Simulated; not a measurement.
Timings for C6H7B: BLYP, CCSD(T) and more

C6H7B (SMILES Bc1ccccc1) has 14 atoms, and is taken here as neutral and with spin multiplicity 1. A run at the CCSD(T)/def2-TZVPP level (315 basis functions) needed 27 min, on 4 threads of an Arm Neoverse V2.

Neighbour distances: C–C 1.38 to 1.40 Å, B–C 1.53 Å, C–H 1.08 to 1.09 Å, B–H 1.20 Å. Single points, computed with an electronic-structure code. Hardware for each run: 4 threads of an Arm Neoverse V2.

Method      Basis                       Energy (hartree)  Correlation energy (hartree)  HOMO–LUMO gap (eV)  Dipole (D)  Wall time  Notes
BLYP-D4     def2-TZVPP (315 functions)  −257.68407        –                             3.72                –           4.2 s
revPBE-D4   def2-TZVPP (315 functions)  −257.74134        –                             3.76                –           3.7 s
B97M-V      def2-TZVPP (315 functions)  −257.80129        –                             4.08                –           15 s
r²SCAN-D4   def2-TZVPP (315 functions)  −257.61808        –                             4.11                1.83        8.0 s      also forces
HSE06-D4    def2-TZVPP (315 functions)  −257.44563        –                             4.79                –           6.0 s
PBE0-D4     def2-TZVPP (315 functions)  −257.46185        –                             5.56                –           5.5 s
r²SCAN0-D4  def2-TZVPP (315 functions)  −257.59413        –                             5.80                –           9.0 s
B2PLYP      def2-TZVPP (315 functions)  −257.53801        –                             –                   –           11 s       7 frozen orbitals
MP2         def2-QZVPP (609 functions)  −257.16667        −1.10543                      –                   –           59 s       7 frozen orbitals
RPA@PBE     def2-TZVPP (315 functions)  −257.68258        −1.69069                      –                   –           11 s       7 frozen orbitals
CCSD(T)     def2-TZVPP (315 functions)  −257.18096        −1.13053                      –                   –           27 min     7 frozen orbitals

At the same numerical settings on the same kind of machine, B2PLYP/def2-TZVPP took about 2.6 times as long as BLYP-D4/def2-TZVPP, RPA@PBE/def2-TZVPP about 2.5 times and CCSD(T)/def2-TZVPP about 380 times. No ratio to BLYP-D4/def2-TZVPP is drawn for r²SCAN-D4/def2-TZVPP or MP2/def2-QZVPP, since the runs differ in settings.

The CCSD(T)/def2-TZVPP run was launched with:
    dft run in.yaml --threads 4 --pin off --events-out ev --progress --plain --max-ram 11315MiB

Each time is the wall time of a single run on a host shared with other jobs, which makes it rough. The times of the program are those of a development build of December 2026. Unless noted, its times include a search for a lower state from other starts. The results hold for the settings shown, and need not be converged.
